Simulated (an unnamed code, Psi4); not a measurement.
C2H3B: PBE, CCSD(T) and more

C2H3B has 6 atoms, and is taken here with a charge of −1 and with spin multiplicity 2. A run at the CCSD(T)/def2-TZVPD level (138 basis functions) finished in the unnamed code, on 4 threads of an Arm Neoverse V2, building on an earlier run.

Neighbour distances: C–C 1.21 Å, B–C 1.50 Å, C–H 1.05 Å, B–H 1.17 Å. Single points, run with Psi4 1.11. Settings: def2-SVPD (84 functions); unrestricted.

Method  Energy (hartree)  Correlation energy (hartree)  Wall time  Hardware                         Notes
revPBE  −102.68489        –                             19 s       1 thread, AMD EPYC 9R45 (Zen 5)
r²SCAN  −102.64367        –                             58 s       1 thread, AMD EPYC 9R45 (Zen 5)  also forces
HF      −101.99564        –                             9.0 s      1 thread, Intel Xeon at 2.7 GHz  also forces
B3LYP   −102.72261        –                             23 s       1 thread, AMD EPYC 9R45 (Zen 5)  also forces
PBE0    −102.57451        –                             22 s       1 thread, AMD EPYC 9R45 (Zen 5)  also forces
MP2     −102.35010        −0.35446                      9.3 s      1 thread, Intel Xeon at 2.7 GHz  3 frozen orbitals
CCSD    −102.38262        −0.38698                      72 s       1 thread, Intel Xeon at 2.7 GHz  3 frozen orbitals

On like hardware and at like settings, CCSD took about 7.7 times as long as MP2. The highest filled level lies above zero in at least one run, where the extra charge is then held only by the finite basis. MP2 gives 92 % of the correlation energy of CCSD.

Another geometry was used too. Neighbour distances: C–C 1.21 Å, B–C 1.50 Å, C–H 1.07 Å, B–H 1.19 Å. Single points, run with the unnamed code. Settings: def2-TZVPD (138 functions); unrestricted. Each run used 4 threads of an Arm Neoverse V2.

Method     Energy (hartree)  Correlation energy (hartree)  Notes
PBE-D4     −102.68143        –                             no search from other starts; started from an earlier run
r²SCAN-D4  −102.76377        –                             no search from other starts; started from an earlier run
PBE0-D4    −102.69227        –
CCSD(T)    −102.57206        −0.45894                      3 frozen orbitals; no search from other starts; started from an earlier run

No ratio to PBE-D4 is drawn for r²SCAN-D4, PBE0-D4 or CCSD(T), because of different settings or a start from an earlier run. The highest filled level lies above zero in at least one run, where the extra charge is then held only by the finite basis.

The CCSD(T)/def2-TZVPD run was launched with:
    dft run in.yaml --threads 4 --pin off --events-out ev --progress --plain --max-ram 3916MiB

Times are wall-clock times, each measured once on a host shared with other jobs, which makes it rough. Results belong to these settings; their convergence is not shown here.
